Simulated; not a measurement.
# C2H5NSi at 2 levels of theory: results, times and hardware

C2H5NSi has 9 atoms, and is taken here with a charge of +1 and with spin multiplicity 2. A run at the LC-ωPBE/aug-cc-pVTZ level (303 basis functions) needed 19 s, on 2 threads of an Arm Neoverse V1.

Neighbour distances: Si–C 1.87 to 1.90 Å, C–N 1.28 to 1.49 Å, Si–H 1.49 Å, C–H 1.09 Å. Single points, computed with an electronic-structure code. Settings: restricted open-shell. Each run used 2 threads of an Arm Neoverse V1.

| Method | Basis | Energy (hartree) | Wall time | Notes |
| --- | --- | --- | --- | --- |
| LC-ωPBE | aug-cc-pVTZ (303 functions) | −422.93839 | 19 s | also forces |
| r²SCAN50 | aug-pcseg-2 (303 functions) | −422.97854 | 2.1 min |  |

No ratio is drawn from the two times, since the runs differ in settings.

The LC-ωPBE/aug-cc-pVTZ run was launched with `dft run in.yaml --threads 2 --pin off --events-out ev --progress --plain --max-ram 4352MiB`.

Times are wall-clock times, each measured once on a host shared with other jobs, which makes it rough. The times of the program are those of a development build of December 2026. Unless noted, its times include a search for a lower state from other starts. Results belong to these settings; their convergence is not shown here.
